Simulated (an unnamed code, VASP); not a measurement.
# Hf3N2 at 4 levels of theory: results, times and hardware

The system is a crystal of composition Hf3N2. A run at the B3LYP level (5 atoms, 6×6×6 k mesh) finished in 2.1 min in the unnamed code, on 4 threads of an Arm Neoverse V1.

Starting cell: 5 atoms, space group R-3m, edges of 7.972 Å, angles of 23.1°, 13.74 Å³ per atom. Relaxations of cell and atoms, computed with the unnamed code. Settings: a 12×12×12 k mesh; no spin polarisation. Each run used 1 thread of an Intel Xeon at 2.5 GHz (Skylake/Cascade Lake).

| Method | Basis | Relaxed volume (Å³/atom) | Gap (eV) | Wall time |
| --- | --- | --- | --- | --- |
| PBE | PAW, 420 eV | 14.05 | none | 12 min |
| PBEsol | PAW, 420 eV | 13.61 | none | 9.4 min |
| r²SCAN | PAW, 500 eV | 13.86 | none | 15 min |

No ratio to PBE is drawn for r²SCAN, since the runs differ in settings.

The cell is the same as at the start above. Single points with forces and stress, run with VASP 6.6.1. Settings: plane waves to 520 eV with PAW (Hf_pv, N); no spin polarisation.

| Method | k mesh | Gap (eV) | Pressure (GPa) | Largest force (eV/Å) | Hardware |
| --- | --- | --- | --- | --- | --- |
| PBEsol | 18×18×18 | none | −3.6 | 0.306 | 1 MPI rank, Intel Xeon 6975P-C (Granite Rapids) |
| r²SCAN | 12×12×12 | none | 0.1 | 0.078 | 1 MPI rank, Intel Xeon 6975P-C (Granite Rapids) |
| r²SCAN | 12×12×12 | none | 0.1 | 0.074 | 1 × NVIDIA H100 + 1 MPI rank, Intel Xeon Platinum 8481C (Sapphire Rapids) |

Another cell: 5 atoms, space group R-3m, edges of 7.947 Å, angles of 23.3°, 13.74 Å³ per atom. Single points with forces, stress, populations and fields on a grid, computed with the unnamed code. Settings: plane waves to 420 eV with PAW; a 6×6×6 k mesh; no spin polarisation. Each run used 4 threads of an Arm Neoverse V1.

| Method | Gap (eV) | Pressure (GPa) | Largest force (eV/Å) | Wall time | Notes |
| --- | --- | --- | --- | --- | --- |
| PBE | none | 4.6 | 0.017 | 3.2 s |  |
| B3LYP | none | 7.6 | 0.460 | 2.1 min | also DOS |

No ratio is drawn from the two times, since the runs differ in settings.

The B3LYP run was launched with `dft run input.yaml --threads 4 --pin off --max-ram 8192MiB --backend cpu --events-out ev --progress --plain --runs-dir out`.

Times are wall-clock times, each measured once on a host shared with other jobs, which makes it rough. The unnamed code was a development build of December 2026, and later builds may differ in speed. The results hold for the settings shown, and need not be converged.
